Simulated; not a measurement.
# F2 at 2 levels of theory: results, times and hardware

F2 has 2 atoms, and is taken here with a charge of +2 and with spin multiplicity 1. A run at the CAM-B3LYP/6-31G* level (28 basis functions) took 0.30 s, on 2 threads of an AMD EPYC 7R13 (Zen 3). Every run below took under ten seconds.

Neighbour distances: F–F 1.27 Å. Single point, run with an electronic-structure code. Settings: cc-pVDZ (28 functions). r²SCAN+rVV10 took 0.71 s on 2 threads of an AMD EPYC 7R13 (Zen 3). Result: energy −197.70688 hartree.

Another geometry was used too. Neighbour distances: F–F 1.08 Å. The geometry need not be a minimum. Single point with forces, run with an electronic-structure code. Settings: 6-31G* (28 functions). CAM-B3LYP took 0.30 s on 2 threads of an AMD EPYC 7R13 (Zen 3). Result: energy −197.70323 hartree.

The CAM-B3LYP/6-31G* run was launched with `dft run in.yaml --threads 2 --pin off --events-out ev --progress --plain --max-ram 32768MiB --backend cpu`.

Each time is the wall time of a single run on a host shared with other jobs, which makes it rough. The times of the program are those of a development build of December 2026. Unless noted, its times include a search for a lower state from other starts. Results belong to these settings; their convergence is not shown here.
